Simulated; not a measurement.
# How long does CCSD(T) take for C4H6ClGeN?

C4H6ClGeN (SMILES Clc1[nH]cc[c]1[GeH3]) has 13 atoms, and is taken here as neutral and with spin multiplicity 1. A run at the CCSD(T)/def2-SVP level (150 basis functions) finished in 70 s, on 2 threads of an Arm Neoverse V2. Every run below took under five minutes.

Neighbour distances include: Ge–C 1.94 Å, C–Cl 1.73 Å, C–N 1.37 to 1.38 Å, C–C 1.38 to 1.44 Å. Single points, run with an electronic-structure code. Each one ran with 2 threads of an Arm Neoverse V2.

| Method | Basis | Energy (hartree) | Correlation energy (hartree) | Wall time | Notes |
| --- | --- | --- | --- | --- | --- |
| MP2 | def2-TZVPP (329 functions) | −2745.63403 | −1.29313 | 18 s | 19 frozen orbitals |
| CCSD(T) | def2-SVP (150 functions) | −2744.83080 | −1.14178 | 70 s | 19 frozen orbitals |

No ratio is drawn from the two times, since the runs differ in settings.

Another geometry was used too. Neighbour distances include: Ge–C 1.93 Å, C–Cl 1.70 Å, C–N 1.35 to 1.37 Å, C–C 1.36 to 1.42 Å. Single point, computed with an electronic-structure code. Settings: def2-SVP (150 functions); no search from other starts. r²SCAN-D4 took 3.9 s on 2 threads of an Arm Neoverse V2. Result: energy −2747.25832 hartree, HOMO–LUMO gap 5.22 eV.

The CCSD(T)/def2-SVP run was launched with `dft run input.yaml --threads 2 --pin off --max-ram 5220MiB --events-out events.jsonl --progress --plain --runs-dir runs`.

Times are wall-clock times, each measured once on a shared host, where other jobs can slow it. The times of the program are those of a development build of December 2026. Unless noted, its times include a search for a lower state from other starts. Results belong to these settings; their convergence is not shown here.
